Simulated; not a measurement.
# What PBE and HSE06 cost for ZrMo2

The system is a crystal of composition ZrMo2. A run at the HSE06 level (6 atoms, 6×6×6 k mesh) took 21 min, on 2 threads of an Arm Neoverse V1.

Starting cell: 6 atoms, space group Fd-3m, edges of 5.377 Å, angles of 60°, 18.32 Å³ per atom. Relaxations of cell and atoms, run with an electronic-structure code. Settings: an 8×8×8 k mesh; no spin polarisation.

| Method | Basis | Relaxed volume (Å³/atom) | Gap (eV) | Wall time | Hardware | Notes |
| --- | --- | --- | --- | --- | --- | --- |
| PBE | PAW, 420 eV | 18.35 | none | 19 s | 1 thread, Intel Xeon 6975P-C (Granite Rapids) | also fields on a grid |
| r²SCAN | PAW, 500 eV | 18.23 | none | 28 s | 1 thread, AMD EPYC 9R45 (Zen 5) |  |

No ratio is drawn from the two times, since the runs differ in hardware and settings.

Another cell: 6 atoms, space group Fd-3m, edges of 5.380 Å, angles of 60°, 18.35 Å³ per atom. Single point with forces, stress, bands on a path, DOS, populations and fields on a grid, computed with an electronic-structure code. Settings: plane waves to 420 eV with PAW; a 6×6×6 k mesh; no spin polarisation. HSE06 took 21 min on 2 threads of an Arm Neoverse V1. Result: no gap, pressure −3.9 GPa.

The HSE06 run was launched with `dft run input.yaml --threads 2 --pin off --max-ram 5120MiB --backend cpu --events-out ev --progress --plain --runs-dir out`.

Each time is the wall time of a single run on a host shared with other jobs, which makes it rough. The program was a development build of December 2026, and later builds may differ in speed. The results hold for the settings shown, and need not be converged.
